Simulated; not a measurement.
# The cost of calculations on GeSiO4

The system is a periodic cell of composition GeSiO4. A run at the r²SCAN level (24 atoms, 4×4×4 k mesh) finished in 16 min, on 1 thread of an Arm Neoverse V1.

Cell: 24 atoms, space group P4_2/mnm, edges of 9.321, 9.321 and 5.461 Å, angles of 90°, 19.77 Å³ per atom. Single points with forces, stress, bands on a path, DOS, populations and fields on a grid, run with an electronic-structure code. Settings: a 4×4×4 k mesh; no spin polarisation. Each run used 1 thread of an Arm Neoverse V1.
- PBE (plane waves to 420 eV with PAW): 9.9 min; gap 4.04 eV, pressure 0.0 GPa, largest force 0.003 eV/Å
- r²SCAN (plane waves to 500 eV with PAW): 16 min; gap 4.80 eV, pressure −3.7 GPa, largest force 0.302 eV/Å

No ratio is drawn from the two times, since the runs differ in settings.

The r²SCAN run was launched with `dft run input.yaml --threads 1 --pin off --max-ram 2560MiB --backend cpu --events-out ev --progress --plain --runs-dir out`.

Each time is the wall time of a single run on a shared host, where other jobs can slow it. The program was a development build of December 2026, and later builds may differ in speed. Gaps are read on the k mesh, which can miss the band edges. Results belong to these settings; their convergence is not shown here.
